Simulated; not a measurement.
# The cost of calculations on CuGaSnSe4

The system is a crystal of composition CuGaSnSe4. A run at the HSE06 level (7 atoms, 4×4×4 k mesh) finished in 7.7 min, on 4 threads of an Arm Neoverse N1.

Cell: 7 atoms, space group I-4, edges of 6.858 Å, angles of 131.7°, 131.7° and 70.7°, 25.15 Å³ per atom. Single points with forces, stress and bands on a path, run with an electronic-structure code. Settings: no spin polarisation. Each run used 4 threads of an Arm Neoverse N1.

| Method | Basis | k mesh | Gap (eV) | Pressure (GPa) | Largest force (eV/Å) | Wall time | Notes |
| --- | --- | --- | --- | --- | --- | --- | --- |
| PBE | PAW, 420 eV | 6×6×6 | 0.50 | 2.1 | 0.261 | 42 s | also fields on a grid |
| r²SCAN | PAW, 500 eV | 6×6×6 | 0.79 | 0.0 | 0.004 | 52 s |  |
| HSE06 | PAW, 420 eV | 4×4×4 | 1.43 | 0.2 | 0.247 | 7.7 min |  |
| PBE0 | PAW, 420 eV | 4×4×4 | 2.05 | 0.0 | 0.268 | 7.6 min |  |

No ratio to PBE is drawn for r²SCAN, HSE06 or PBE0, since the runs differ in settings.

Starting cell: 7 atoms, space group I-4, edges of 6.945 Å, angles of 131.9°, 131.9° and 70.4°, 26.01 Å³ per atom. Relaxation of cell and atoms, computed with an electronic-structure code. Settings: plane waves to 500 eV with PAW; a 6×6×6 k mesh; no spin polarisation. r²SCAN took 3.1 min on 4 threads of an Arm Neoverse N1. Result: relaxed volume 25.15 Å³/atom, gap 0.79 eV.

The HSE06 run was launched with `dft run input.yaml --threads 4 --pin off --max-ram 5529MiB --backend cpu --events-out ev --progress --plain --runs-dir out`.

Each time is the wall time of a single run on a host shared with other jobs, which makes it rough. The program was a development build of December 2026, and later builds may differ in speed. Gaps are read on the k mesh, which can miss the band edges. Results belong to these settings; their convergence is not shown here.
